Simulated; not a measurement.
# C3H8AlN: results and run times by method

C3H8AlN has 13 atoms, and is taken here as neutral and with spin multiplicity 1. A run at the CCSD(T)/def2-TZVPP level (278 basis functions) needed 99 s, on 4 threads of an Intel Xeon Platinum 8488C (Sapphire Rapids). Every run below took under five minutes.

Neighbour distances include: Al–N 1.88 Å, Al–C 2.26 to 2.28 Å, C–N 1.35 Å, C–C 1.38 to 1.50 Å. Single points, run with an electronic-structure code. Each one ran with 4 threads of an Intel Xeon Platinum 8488C (Sapphire Rapids).

| Method | Basis | Energy (hartree) | Correlation energy (hartree) | HOMO–LUMO gap (eV) | Dipole (D) | Wall time | Notes |
| --- | --- | --- | --- | --- | --- | --- | --- |
| PBE-D4 | def2-TZVPP (278 functions) | −416.01873 | – | 3.88 | 2.49 | 2.3 s | also forces |
| r²SCAN-D4 | def2-TZVPP (278 functions) | −416.25214 | – | 4.26 | 2.57 | 3.3 s | also forces |
| PBE0-D4 | def2-TZVPP (278 functions) | −416.06209 | – | 5.90 | – | 2.5 s |  |
| ωB97M-V | def2-TZVPP (278 functions) | −416.27536 | – | 10.04 | 2.59 | 7.5 s | also forces |
| ωB97X-V | def2-TZVPP (278 functions) | −416.28866 | – | 10.29 | – | 6.5 s |  |
| B2PLYP | def2-TZVPP (278 functions) | −416.10562 | – | – | – | 3.9 s | 9 frozen orbitals |
| MP2 | def2-QZVPP (538 functions) | −415.55918 | −0.85332 | – | – | 22 s | 9 frozen orbitals |
| CCSD(T) | def2-TZVPP (278 functions) | −415.57174 | −0.88137 | – | – | 99 s | 9 frozen orbitals |

On like hardware and at like settings, r²SCAN-D4/def2-TZVPP took about 1.4 times as long as PBE-D4/def2-TZVPP, and ωB97M-V/def2-TZVPP about 3.3 times. No ratio to PBE-D4/def2-TZVPP is drawn for the other higher levels, since the runs differ in settings.

The CCSD(T)/def2-TZVPP run was launched with `dft run in.yaml --threads 4 --pin off --events-out ev --progress --plain --max-ram 10444MiB`.

Times are wall-clock times, each measured once on a shared host, where other jobs can slow it. The times of the program are those of a development build of December 2026. Unless noted, its times include a search for a lower state from other starts. The results hold for the settings shown, and need not be converged.
